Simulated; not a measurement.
# How long does CCSD(T) take for C2H6BKO?

C2H6BKO has 11 atoms, and is taken here as neutral and with spin multiplicity 1. A run at the CCSD(T)/def2-SVP level (110 basis functions) took 33 s, on 2 threads of an AMD EPYC (Zen 3). Every run below took under a minute.

Neighbour distances include: K–O 2.34 Å, K–C 3.40 Å, K–B 3.20 Å, B–O 1.31 Å. Single points, run with an electronic-structure code. Each one ran with 2 threads of an AMD EPYC (Zen 3).

| Method | Basis | Energy (hartree) | Correlation energy (hartree) | HOMO–LUMO gap (eV) | Dipole (D) | Wall time | Notes |
| --- | --- | --- | --- | --- | --- | --- | --- |
| PBE0 | def2-TZVPD (241 functions) | −779.60238 | – | 3.69 | 9.53 | 21 s | also forces |
| MP2 | def2-TZVPP (241 functions) | −778.96257 | −0.86924 | – | – | 17 s | 9 frozen orbitals |
| CCSD(T) | def2-SVP (110 functions) | −778.49550 | −0.68074 | – | – | 33 s | 9 frozen orbitals |

No ratio to PBE0/def2-TZVPD is drawn for MP2/def2-TZVPP or CCSD(T)/def2-SVP, since the runs differ in settings.

Another geometry was used too. Neighbour distances include: K–O 2.16 Å, K–C 3.04 Å, K–B 2.88 Å, B–O 1.28 Å. Single point, computed with an electronic-structure code. Settings: def2-SVP (110 functions); no search from other starts. r²SCAN-D4 took 5.4 s on 2 threads of an AMD EPYC (Zen 3). Result: energy −779.55801 hartree.

The CCSD(T)/def2-SVP run was launched with `dft run input.yaml --threads 2 --pin off --max-ram 4350MiB --events-out events.jsonl --progress --plain --runs-dir runs`.

Each time is the wall time of a single run on a shared host, where other jobs can slow it. The program was a development build of December 2026, and later builds may differ in speed. Unless noted, its times include a search for a lower state from other starts. The results hold for the settings shown, and need not be converged.
